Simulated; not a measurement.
# How long does MP2 take for Ga2As3?

Ga2As3 has 5 atoms, and is taken here as neutral and with spin multiplicity 2. A run at the MP2/def2-TZVP level (240 basis functions) needed 53 s, on 4 threads of an Intel Xeon at 2.5 GHz, building on an earlier run.

Neighbour distances: As–As 2.40 to 2.58 Å, Ga–As 2.61 to 2.62 Å. Single points, computed with an electronic-structure code. Settings: def2-TZVP (240 functions); unrestricted; no search from other starts; started from an earlier run. Each one ran with 4 threads of an Intel Xeon at 2.5 GHz.
- PBE-D4 (also forces): 18 s; energy −10555.90422 hartree, dipole 0.55 D
- r²SCAN-D4: 40 s; energy −10557.41424 hartree
- HF: 55 s; energy −10549.18366 hartree
- LC-ωPBE: 46 s; energy −10555.98119 hartree
- PBE0-D4: 57 s; energy −10556.15346 hartree
- MP2 (45 frozen orbitals): 53 s; energy −10550.38887 hartree, correlation energy −1.20521 hartree

No ratio to PBE-D4 is drawn for the higher levels, since the runs differ in settings. ⟨S²⟩ of the unrestricted determinant reaches 0.90, against 0.75 for a pure spin state.

The MP2 run was launched with `dft run in.yaml --threads 4 --pin off --events-out ev --progress --plain --max-ram 4787MiB`.

Times are wall-clock times, each measured once on a host shared with other jobs, which makes it rough. The times of the program are those of a development build of December 2026. Results belong to these settings; their convergence is not shown here.
